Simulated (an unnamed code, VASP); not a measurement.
# AlB3As4: results and run times by method

The system is a crystal of composition AlB3As4. A run at the HSE06 level (8 atoms, 4×4×4 k mesh) finished in 1.9 min in the unnamed code, on 4 threads of an Arm Neoverse V2.

Cell: 8 atoms, space group I-42m, edges of 6.141 Å, angles of 131.6°, 131.6° and 70.9°, 15.86 Å³ per atom. Single points with forces, stress and bands on a path, computed with the unnamed code. Settings: no spin polarisation. Each run used 4 threads of an Arm Neoverse V2.
- PBE (plane waves to 420 eV with PAW; 8×8×8 mesh; also fields on a grid): 14 s; gap 0.87 eV, pressure 1.9 GPa, largest force 0.137 eV/Å
- r²SCAN (plane waves to 500 eV with PAW; 8×8×8 mesh): 17 s; gap 1.10 eV, pressure 0.0 GPa, largest force 0.003 eV/Å
- HSE06 (plane waves to 420 eV with PAW; 4×4×4 mesh; also fields on a grid): 1.9 min; gap 1.55 eV, pressure −0.8 GPa, largest force 0.103 eV/Å
- PBE0 (plane waves to 420 eV with PAW; 4×4×4 mesh; also fields on a grid): 2.0 min; gap 2.21 eV, pressure −0.9 GPa, largest force 0.096 eV/Å

No ratio to PBE is drawn for r²SCAN, HSE06 or PBE0, since the runs differ in settings.

Starting cell: 8 atoms, space group I-42m, edges of 6.173 Å, angles of 131.6°, 131.6° and 70.9°, 16.12 Å³ per atom. Relaxation of cell and atoms, computed with VASP 6.6.1. Settings: plane waves to 550 eV with PAW (Al, As, B); a 6×6×6 k mesh; no spin polarisation; r²SCAN. Result: relaxed volume 15.87 Å³/atom, gap 1.12 eV.

r²SCAN includes a first relaxation with PBE.

The HSE06 run was launched with `dft run input.yaml --threads 4 --pin off --max-ram 6451MiB --backend cpu --events-out ev --progress --plain --runs-dir out`.

Times are wall-clock times, each measured once on a shared host, where other jobs can slow it. The unnamed code was a development build of December 2026, and later builds may differ in speed. Gaps are read on the k mesh, which can miss the band edges. The results hold for the settings shown, and need not be converged.
